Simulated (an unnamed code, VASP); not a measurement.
# Timings for Mo16S31O: PBEsol and HSE06

The system is a slab of composition Mo16S31O. A run at the HSE06 level (48 atoms, 1×1×1 k mesh) took 8.6 min in the unnamed code, on 7 threads of an Arm Neoverse V2.

Cell: 48 atoms, edges of 12.562, 12.562 and 18.000 Å, angles of 90°, 90° and 120°. Single point with forces, populations and analysis of states, run with the unnamed code. Settings: plane waves to 420 eV with PAW; a 1×1×1 k mesh; no spin polarisation. HSE06 took 8.6 min on 7 threads of an Arm Neoverse V2. Result: gap 2.77 eV, largest force 0.253 eV/Å.

The cell is the same as above. Single point with forces and stress, computed with VASP 6.6.1. Settings: plane waves to 520 eV with PAW (Mo_sv, O, S); a 1×1×1 k mesh; no spin polarisation; PBEsol. Result: gap 2.17 eV, largest force 0.080 eV/Å.

Times are wall-clock times, each measured once on a host shared with other jobs, which makes it rough. The unnamed code was a development build of December 2026, and later builds may differ in speed. Gaps lie between the cell's highest filled and lowest empty level on the k mesh. Results belong to these settings; their convergence is not shown here.
